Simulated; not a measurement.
# Ca31TaO32 at 4 levels of theory: results, times and hardware

The system is a supercell of composition Ca31TaO32 with a charge of +3 per cell. A run at the HSE06 level (64 atoms, 1×1×1 k mesh) took 35 s, on one NVIDIA H100 GPU and 2 threads of an AMD EPYC 7R13 (Zen 3). Every run below took under a minute.

Cell: 64 atoms, edges of 9.535 Å, angles of 90°, 13.55 Å³ per atom. Single points with forces, populations and analysis of states, run with an electronic-structure code. Settings: no spin polarisation. Each one ran with one NVIDIA H100 GPU and 2 threads of an AMD EPYC 7R13 (Zen 3).
- PBE (plane waves to 420 eV with PAW; 1×1×1 shifted mesh; symmetry off): 4.0 s; gap 3.83 eV, largest force 0.183 eV/Å
- PBEsol (plane waves to 420 eV with PAW; 1×1×1 mesh): 3.9 s; gap 3.30 eV, largest force 0.144 eV/Å
- r²SCAN (plane waves to 500 eV with PAW; 1×1×1 shifted mesh; symmetry off): 6.7 s; gap 4.23 eV, largest force 0.040 eV/Å
- HSE06 (plane waves to 420 eV with PAW; 1×1×1 mesh): 35 s; gap 4.93 eV, largest force 0.343 eV/Å

No ratio to PBE is drawn for r²SCAN or HSE06, since the runs differ in settings. The gap is 1.63 eV wider with HSE06 than with PBEsol.

The HSE06 run was launched with `dft run in.yaml --threads 2 --pin off --max-ram 20900MiB --runs-dir r --events-out ev --progress --plain --backend cuda --devices 0, --max-vram 18GiB`.

Times are wall-clock times, each measured once on a shared host, where other jobs can slow it. Other jobs may have used the GPU too. The program was a development build of December 2026, and later builds may differ in speed. Gaps lie between the cell's highest filled and lowest empty level on the k mesh. Results belong to these settings; their convergence is not shown here.
